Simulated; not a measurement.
# Timings for Be2Te: PBE, PBE0 and more

Be2Te has 3 atoms, and is taken here as neutral and with spin multiplicity 3, which need not be its ground state. A run at the PBE0-D4/def2-TZVP level (88 basis functions) took 1.0 s, on 4 threads of an Arm Neoverse V2. Every run below took under ten seconds.

Neighbour distances: Be–Te 2.24 Å, Be–Be 2.09 Å. Single points, run with an electronic-structure code. Settings: def2-TZVP (88 functions); unrestricted; no search from other starts; core potential. Hardware for each run: 4 threads of an Arm Neoverse V2.
- PBE-D4 (started from an earlier run): 0.85 s; energy −297.38540 hartree
- r²SCAN-D4 (started from an earlier run): 2.2 s; energy −297.54303 hartree
- PBE0-D4: 1.0 s; energy −297.41311 hartree

No ratio to PBE-D4 is drawn for r²SCAN-D4 or PBE0-D4, because of different settings or a start from an earlier run.

The PBE0-D4 run was launched with `dft run in.yaml --threads 4 --pin off --events-out ev --progress --plain --max-ram 3916MiB`.

Each time is the wall time of a single run on a host shared with other jobs, which makes it rough. The program was a development build of December 2026, and later builds may differ in speed. Results belong to these settings; their convergence is not shown here.
